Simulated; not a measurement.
Timings for B3H3F2: LDA, CCSD(T) and more

B3H3F2 (SMILES BB(F)BF) has 8 atoms, and is taken here as neutral and with spin multiplicity 1. A run at the CCSD(T)/def2-TZVPP level (197 basis functions) finished in 96 s, on 2 threads of an Arm Neoverse V1. Every run below took under five minutes.

Neighbour distances: B–F 1.33 to 1.34 Å, B–B 1.67 to 1.73 Å, B–H 1.20 to 1.21 Å. Single points, computed with an electronic-structure code. Hardware for each run: 2 threads of an Arm Neoverse V1.

Method     Basis                       Energy (hartree)  Correlation energy (hartree)  HOMO–LUMO gap (eV)  Dipole (D)  Wall time  Notes
LDA        def2-TZVPP (197 functions)  −274.03469        –                             2.41                –           1.3 s
revPBE-D4  def2-TZVPP (197 functions)  −276.10178        –                             2.67                –           2.0 s
B97M-V     def2-TZVPP (197 functions)  −276.14456        –                             3.16                –           10 s
r²SCAN-D4  def2-TZVPP (197 functions)  −276.04476        –                             3.17                0.78        4.8 s      also forces
HF         6-31++G** (108 functions)   −274.73645        –                             –                   –           0.50 s
BHLYP-D4   def2-TZVPP (197 functions)  −276.08790        –                             7.35                –           2.7 s
HSE06-D4   def2-TZVPP (197 functions)  −275.86859        –                             4.17                –           3.0 s
PBE0-D4    def2-TZVPP (197 functions)  −275.88256        –                             4.96                –           2.8 s
B2PLYP     def2-TZVPP (197 functions)  −276.00153        –                             –                   –           5.5 s      5 frozen orbitals
MP2        def2-QZVPP (375 functions)  −275.69441        −0.84221                      –                   –           21 s       5 frozen orbitals
RPA@PBE    def2-TZVPP (197 functions)  −276.05178        −1.26895                      –                   –           5.5 s      5 frozen orbitals
CCSD(T)    def2-TZVPP (197 functions)  −275.67489        −0.83504                      –                   –           96 s       5 frozen orbitals

At the same numerical settings on the same kind of machine, B2PLYP/def2-TZVPP took about 4.4 times as long as LDA/def2-TZVPP, RPA@PBE/def2-TZVPP about 4.4 times and CCSD(T)/def2-TZVPP about 76 times. No ratio to LDA/def2-TZVPP is drawn for r²SCAN-D4/def2-TZVPP or MP2/def2-QZVPP, since the runs differ in settings.

The CCSD(T)/def2-TZVPP run was launched with:
    dft run in.yaml --threads 2 --pin off --events-out ev --progress --plain --max-ram 4352MiB

Each time is the wall time of a single run on a host shared with other jobs, which makes it rough. The times of the program are those of a development build of December 2026. Unless noted, its times include a search for a lower state from other starts. Results belong to these settings; their convergence is not shown here.
